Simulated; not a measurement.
# The cost of calculations on C6H6N3

C6H6N3 (SMILES C[n+]1ccc(C#N)nc1) has 15 atoms, and is taken here with a charge of +1 and with spin multiplicity 1. A run at the CCSD(T)/def2-SVP level (156 basis functions) took 29 s, on 4 threads of an Intel Xeon Platinum 8488C (Sapphire Rapids). Every run below took under a minute.

Neighbour distances: C–N 1.16 to 1.47 Å, C–C 1.38 to 1.43 Å, C–H 1.09 to 1.10 Å. Single points, run with an electronic-structure code. Each run used 4 threads of an Intel Xeon Platinum 8488C (Sapphire Rapids).
- MP2 (def2-TZVPP, 363 functions; 9 frozen orbitals): 10 s; energy −395.43434 hartree, correlation energy −1.50172 hartree
- CCSD(T) (def2-SVP, 156 functions; 9 frozen orbitals): 29 s; energy −394.82731 hartree, correlation energy −1.33775 hartree

No ratio is drawn from the two times, since the runs differ in settings.

Another geometry was used too. Neighbour distances: C–N 1.14 to 1.44 Å, C–C 1.38 to 1.42 Å, C–H 1.08 to 1.09 Å. Single point, run with an electronic-structure code. Settings: def2-SVP (156 functions); no search from other starts. r²SCAN-D4 took 1.3 s on 4 threads of an Intel Xeon Platinum 8488C (Sapphire Rapids). Result: energy −395.69037 hartree.

The CCSD(T)/def2-SVP run was launched with `dft run input.yaml --threads 4 --pin off --max-ram 7830MiB --events-out events.jsonl --progress --plain --runs-dir runs`.

Times are wall-clock times, each measured once on a shared host, where other jobs can slow it. The times of the program are those of a development build of December 2026. Unless noted, its times include a search for a lower state from other starts. The results hold for the settings shown, and need not be converged.
